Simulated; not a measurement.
# B9: results and run times by method

B9 has 9 atoms, and is taken here with a charge of −1 and with spin multiplicity 3, which need not be its ground state. A run at the PBE0-D4/def2-TZVPD level (333 basis functions) needed 88 s, on 4 threads of an Arm Neoverse V1. Every run below took under five minutes.

Neighbour distances: B–B 1.52 to 1.97 Å. Single points, computed with an electronic-structure code. Settings: def2-TZVPD (333 functions); unrestricted; no search from other starts. Hardware for each run: 4 threads of an Arm Neoverse V1.

| Method | Energy (hartree) | Wall time | Notes |
| --- | --- | --- | --- |
| PBE-D4 | −223.13228 | 28 s | started from an earlier run |
| r²SCAN-D4 | −223.32648 | 76 s | started from an earlier run |
| PBE0-D4 | −223.15411 | 88 s |  |

No ratio to PBE-D4 is drawn for r²SCAN-D4 or PBE0-D4, because of different settings or a start from an earlier run. The highest filled level lies above zero in at least one run, where the extra charge is then held only by the finite basis.

The PBE0-D4 run was launched with `dft run in.yaml --threads 4 --pin off --events-out ev --progress --plain --max-ram 4787MiB`.

Each time is the wall time of a single run on a host shared with other jobs, which makes it rough. The program was a development build of December 2026, and later builds may differ in speed. The results hold for the settings shown, and need not be converged.
